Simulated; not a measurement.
# ZnTe2 at 3 levels of theory: results, times and hardware

ZnTe2 has 3 atoms, and is taken here as neutral and with spin multiplicity 3, which need not be its ground state. A run at the PBE0-D4/def2-TZVPD level (169 basis functions) needed 37 s, on 4 threads of an AMD EPYC 7R43 (Zen 3).

Neighbour distances: Zn–Te 2.43 Å. Single points, run with an electronic-structure code. Settings: def2-TZVPD (169 functions); unrestricted; no search from other starts; core potential. Hardware for each run: 4 threads of an AMD EPYC 7R43 (Zen 3).

| Method | Energy (hartree) | Wall time | Notes |
| --- | --- | --- | --- |
| PBE-D4 | −2315.21816 | 5.5 s | started from an earlier run |
| r²SCAN-D4 | −2315.68851 | 53 s | started from an earlier run |
| PBE0-D4 | −2315.26565 | 37 s |  |

No ratio to PBE-D4 is drawn for r²SCAN-D4 or PBE0-D4, because of different settings or a start from an earlier run.

The PBE0-D4 run was launched with `dft run in.yaml --threads 4 --pin off --events-out ev --progress --plain --max-ram 3916MiB`.

Each time is the wall time of a single run on a host shared with other jobs, which makes it rough. The program was a development build of December 2026, and later builds may differ in speed. The results hold for the settings shown, and need not be converged.
